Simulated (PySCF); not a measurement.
# The cost of calculations on C8H10

C8H10 (SMILES C#CC12CCCC1C2) has 18 atoms, and is taken here as neutral and with spin multiplicity 1. A TDDFT calculation at the PBE0/def2-SVPD level (240 basis functions) took 38 s in PySCF, on 1 thread of an Intel Xeon Platinum 8488C (Sapphire Rapids). Every run below took under a minute.

Neighbour distances: C–C 1.20 to 1.54 Å, C–H 1.05 to 1.09 Å. TDDFT calculation with polarisability, run with PySCF 2.14.0 (with in-house routines). Settings: def2-SVPD (240 functions); density fitting. PBE0 (6 singlets and 2 triplets) took 38 s on 1 thread of an Intel Xeon Platinum 8488C (Sapphire Rapids). Result: lowest singlet excitation 6.32 eV, HOMO–LUMO gap 7.72 eV.

Neighbour distances: C–C 1.20 to 1.54 Å, C–H 1.05 to 1.09 Å. NMR calculation, run with PySCF 2.14.0 (with in-house routines). Settings: pcSseg-1 (186 functions); density fitting; continuum solvent, chloroform. KT3 took 23 s on 1 thread of an Arm Neoverse V1. Result: mean C shielding 140.2 ppm, mean H shielding 30.00 ppm, HOMO–LUMO gap 6.09 eV.

Times are wall-clock times, each measured once on a shared host, where other jobs can slow it. The results hold for the settings shown, and need not be converged.
